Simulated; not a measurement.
# Timings for CH3AlFLi: PBE, CCSD(T) and more

CH3AlFLi (SMILES [Li][Al]([CH3])[F]) has 7 atoms, and is taken here as neutral and with spin multiplicity 1. A run at the CCSD(T)/def2-TZVPP level (165 basis functions) finished in 23 s, on 2 threads of an Arm Neoverse V2. Every run below took under a minute.

Neighbour distances: Al–F 1.68 Å, Al–C 1.97 Å, Li–Al 2.64 Å, C–H 1.09 to 1.10 Å. The geometry need not be a minimum. Single points, computed with an electronic-structure code. Settings: def2-TZVPP (165 functions). Each one ran with 2 threads of an Arm Neoverse V2.

| Method | Energy (hartree) | Correlation energy (hartree) | HOMO–LUMO gap (eV) | Wall time | Notes |
| --- | --- | --- | --- | --- | --- |
| PBE-D4 | −389.53130 | – | – | 1.4 s |  |
| r²SCAN-D4 | −389.74186 | – | – | 3.5 s |  |
| B3LYP-D4 | −389.88324 | – | – | 2.1 s |  |
| PBE0-D4 | −389.56420 | – | 3.62 | 1.9 s |  |
| ωB97M-V | −389.76750 | – | – | 7.5 s |  |
| CCSD(T) | −389.15201 | −0.59272 | – | 23 s | 7 frozen orbitals |

On like hardware and at like settings, r²SCAN-D4 took about 2.5 times as long as PBE-D4, ωB97M-V about 5.4 times and CCSD(T) about 16 times.

The CCSD(T) run was launched with `dft run in.yaml --threads 2 --pin off --events-out ev --progress --plain --max-ram 4352MiB`.

Times are wall-clock times, each measured once on a host shared with other jobs, which makes it rough. The program was a development build of December 2026, and later builds may differ in speed. Unless noted, its times include a search for a lower state from other starts. Results belong to these settings; their convergence is not shown here.
